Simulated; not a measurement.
RbAu: results and run times by method

The system is a crystal of composition RbAu. A relaxation of cell and atoms at the r²SCAN+rVV10 level (2 atoms, 6×6×6 k mesh) needed 24 s, on 2 threads of an Arm Neoverse V2. Every run below took under a minute.

Starting cell: 2 atoms, space group F-43m, edges of 5.450 Å, angles of 60°, 57.23 Å³ per atom. Relaxation of cell and atoms, computed with an electronic-structure code. Settings: plane waves to 500 eV with PAW; a 6×6×6 k mesh; no spin polarisation. r²SCAN+rVV10 took 24 s on 2 threads of an Arm Neoverse V2. Result: relaxed volume 56.64 Å³/atom, gap 3.08 eV.

Starting cell: 2 atoms, space group F-43m, edges of 4.607 Å, angles of 60°, 34.58 Å³ per atom. Relaxation of cell and atoms, run with an electronic-structure code. Settings: plane waves to 420 eV with PAW; a 6×6×6 k mesh; no spin polarisation. PBEsol took 12 s on 2 threads of an Arm Neoverse V2. Result: relaxed volume 57.23 Å³/atom, gap 3.00 eV.

The r²SCAN+rVV10 run was launched with:
    dft run input.yaml --threads 2 --pin off --max-ram 2211MiB --backend cpu --events-out ev --progress --plain --runs-dir out

Each time is the wall time of a single run on a shared host, where other jobs can slow it. The times of the program are those of a development build of December 2026. Gaps are read on the k mesh, which can miss the band edges. Results belong to these settings; their convergence is not shown here.
